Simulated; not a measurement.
# What PBE0 and CCSD(T) cost for CH5AlBeSn

CH5AlBeSn has 9 atoms, and is taken here as neutral and with spin multiplicity 1. A run at the CCSD(T)/def2-SVP level (92 basis functions) finished in 23 s, on 1 thread of an Intel Xeon at 2.5 GHz (Skylake/Cascade Lake).

Neighbour distances include: Al–Sn 2.84 Å, Sn–C 2.10 Å, Al–C 1.97 Å, Be–Al 2.32 Å. Single points, computed with an electronic-structure code. Settings: core potential. Each run used 1 thread of an Intel Xeon at 2.5 GHz (Skylake/Cascade Lake).

| Method | Basis | Energy (hartree) | Correlation energy (hartree) | HOMO–LUMO gap (eV) | Dipole (D) | Wall time | Notes |
| --- | --- | --- | --- | --- | --- | --- | --- |
| PBE0 | def2-TZVPD (203 functions) | −512.41060 | – | 4.31 | 3.67 | 28 s | also forces |
| MP2 | def2-TZVPP (212 functions) | −511.34630 | −0.66410 | – | – | 21 s | 10 frozen orbitals |
| CCSD(T) | def2-SVP (92 functions) | −510.94136 | −0.41654 | – | – | 23 s | 10 frozen orbitals |

No ratio to PBE0/def2-TZVPD is drawn for MP2/def2-TZVPP or CCSD(T)/def2-SVP, since the runs differ in settings.

The CCSD(T)/def2-SVP run was launched with `dft run input.yaml --threads 1 --pin off --max-ram 2610MiB --events-out events.jsonl --progress --plain --runs-dir runs`.

Times are wall-clock times, each measured once on a shared host, where other jobs can slow it. The program was a development build of December 2026, and later builds may differ in speed. Unless noted, its times include a search for a lower state from other starts. Results belong to these settings; their convergence is not shown here.
